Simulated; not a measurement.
# The cost of calculations on GaGeNH3

GaGeNH3 (SMILES [NH+]1=[Ge][GaH2-]1) has 6 atoms, and is taken here as neutral and with spin multiplicity 2. A run at the r²SCAN-D4/def2-SVP level (93 basis functions) needed 2.9 s, on 1 thread of an Intel Xeon 6975P-C (Granite Rapids).

Neighbour distances include: Ga–Ge 2.59 Å, Ge–N 1.77 Å, Ga–N 1.93 Å, Ga–H 1.57 Å. Single points, run with an electronic-structure code. Settings: unrestricted. Each run used 1 thread of an Intel Xeon 6975P-C (Granite Rapids).
- r²SCAN-D4 (def2-SVP, 93 functions; no search from other starts): 2.9 s; energy −4057.78729 hartree
- HF (STO-3G, 44 functions): 6.6 s; energy −4008.22353 hartree

No ratio is drawn from the two times, since the runs differ in settings.

The r²SCAN-D4/def2-SVP run was launched with `dft run input.yaml --threads 1 --pin off --max-ram 2610MiB --events-out events.jsonl --progress --plain --runs-dir runs`.

Each time is the wall time of a single run on a host shared with other jobs, which makes it rough. The times of the program are those of a development build of December 2026. Unless noted, its times include a search for a lower state from other starts. Results belong to these settings; their convergence is not shown here.
